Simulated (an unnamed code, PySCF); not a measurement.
# Timings for C6H4O2: BLYP, CCSD(T) and more

C6H4O2 (SMILES O=C1C=CC(=O)C=C1) has 12 atoms, and is taken here as neutral and with spin multiplicity 1. A run at the CCSD(T)/def2-TZVPP level (304 basis functions) needed 10 s in the unnamed code, on one NVIDIA H100 GPU and 2 threads of an AMD EPYC 7R13 (Zen 3).

Neighbour distances: C–O 1.21 Å, C–C 1.33 to 1.48 Å, C–H 1.08 Å. Single points, run with the unnamed code. Each run used one NVIDIA H100 GPU and 2 threads of an AMD EPYC 7R13 (Zen 3).

| Method | Basis | Energy (hartree) | Correlation energy (hartree) | HOMO–LUMO gap (eV) | Wall time | Notes |
| --- | --- | --- | --- | --- | --- | --- |
| BLYP-D4 | def2-TZVPP (304 functions) | −381.52999 | – | 1.86 | 4.3 s |  |
| revPBE-D4 | def2-TZVPP (304 functions) | −381.53853 | – | 1.80 | 7.0 s |  |
| B97M-V | def2-TZVPP (304 functions) | −381.57435 | – | 2.46 | 7.0 s |  |
| r²SCAN-D4 | def2-TZVPP (304 functions) | −381.40091 | – | 2.14 | 7.0 s | also forces |
| HSE06-D4 | def2-TZVPP (304 functions) | −381.15623 | – | 3.51 | 6.5 s |  |
| PBE0-D4 | def2-TZVPP (304 functions) | −381.17589 | – | 4.29 | 4.8 s |  |
| ωB97X-V | def2-TZVPP (304 functions) | −381.48353 | – | 8.91 | 7.0 s |  |
| PBE-QIDH | def2-TZVPP (304 functions) | −381.09864 | – | – | 3.8 s | 8 frozen orbitals |
| MP2 | def2-QZVPP (576 functions) | −380.85805 | −1.46159 | – | 5.5 s | 8 frozen orbitals |
| RPA@PBE | def2-TZVPP (304 functions) | −381.42211 | −2.12990 | – | 12 s | 8 frozen orbitals |
| CCSD(T) | def2-TZVPP (304 functions) | −380.83748 | −1.45734 | – | 10 s | 8 frozen orbitals |

No ratio to BLYP-D4/def2-TZVPP is drawn for the higher levels, because of different settings or a GPU on a shared host.

Neighbour distances: C–O 1.21 Å, C–C 1.33 to 1.48 Å, C–H 1.08 Å. Single points, run with PySCF 2.14.0. Settings: 6-31G* (120 functions). Hardware for each run: 1 thread of an Intel Xeon at 2.7 GHz.

| Method | Energy (hartree) | HOMO–LUMO gap (eV) | Notes |
| --- | --- | --- | --- |
| M06-L | −381.40582 | 2.21 |  |
| PBE0 | −381.01529 | 4.28 |  |
| B2PLYP | −381.06564 | – | 8 frozen orbitals |

The CCSD(T)/def2-TZVPP run was launched with `dft run in.yaml --threads 2 --pin off --events-out ev --progress --plain --max-ram 32768MiB --backend cuda --devices 0, --max-vram 18GiB`.

Each time is the wall time of a single run on a host shared with other jobs, which makes it rough. Other jobs may have used the GPU too. The unnamed code was a development build of December 2026, and later builds may differ in speed. Unless noted, its times include a search for a lower state from other starts. Results belong to these settings; their convergence is not shown here.
